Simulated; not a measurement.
# What HF and r²SCAN cost for CH2FNaS

CH2FNaS has 6 atoms, and is taken here as neutral and with spin multiplicity 1. A run at the r²SCAN-D4/def2-SVP level (71 basis functions) needed 3.6 s, on 2 threads of an AMD EPYC (Zen 3). Every run below took under ten seconds.

Neighbour distances include: Na–S 2.78 Å, C–S 1.82 Å, Na–F 1.89 Å, Na–C 2.32 Å. Single points, computed with an electronic-structure code. Each run used 2 threads of an AMD EPYC (Zen 3).
- r²SCAN-D4 (def2-SVP, 71 functions; no search from other starts): 3.6 s; energy −699.17469 hartree
- HF (STO-3G, 30 functions): 0.60 s; energy −689.58224 hartree

No ratio is drawn from the two times, since the runs differ in settings.

The r²SCAN-D4/def2-SVP run was launched with `dft run input.yaml --threads 2 --pin off --max-ram 4350MiB --events-out events.jsonl --progress --plain --runs-dir runs`.

Times are wall-clock times, each measured once on a shared host, where other jobs can slow it. The times of the program are those of a development build of December 2026. Unless noted, its times include a search for a lower state from other starts. The results hold for the settings shown, and need not be converged.
